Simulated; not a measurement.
# C3H4: results and run times by method

C3H4 has 7 atoms, and is taken here with a charge of +2 and with spin multiplicity 1. A geometry optimisation at the B3LYP/def2-TZVPP level (149 basis functions) needed 6.2 s, on 4 threads of an AMD EPYC 7R43 (Zen 3). Every run below took under ten seconds.

Neighbour distances at the start: C–C 1.31 Å, C–H 1.09 Å. Geometry optimisation, computed with an electronic-structure code. Settings: def2-TZVPP (149 functions). B3LYP took 6.2 s on 4 threads of an AMD EPYC 7R43 (Zen 3). Result: energy −115.76522 hartree.

Another geometry was used too. Neighbour distances: C–C 1.32 Å, C–H 1.10 Å. Single point, run with an electronic-structure code. Settings: def2-TZVPD (147 functions). PBE0 took 2.9 s on 1 thread of an Arm Neoverse V1. Result: energy −115.57501 hartree.

The B3LYP/def2-TZVPP run was launched with `dft run input.yaml --threads 4 --pin off --max-ram 12288MiB --backend cpu --events-out ev --progress --plain --runs-dir out`.

Times are wall-clock times, each measured once on a shared host, where other jobs can slow it. The times of the program are those of a development build of December 2026. Unless noted, its times include a search for a lower state from other starts. Results belong to these settings; their convergence is not shown here.
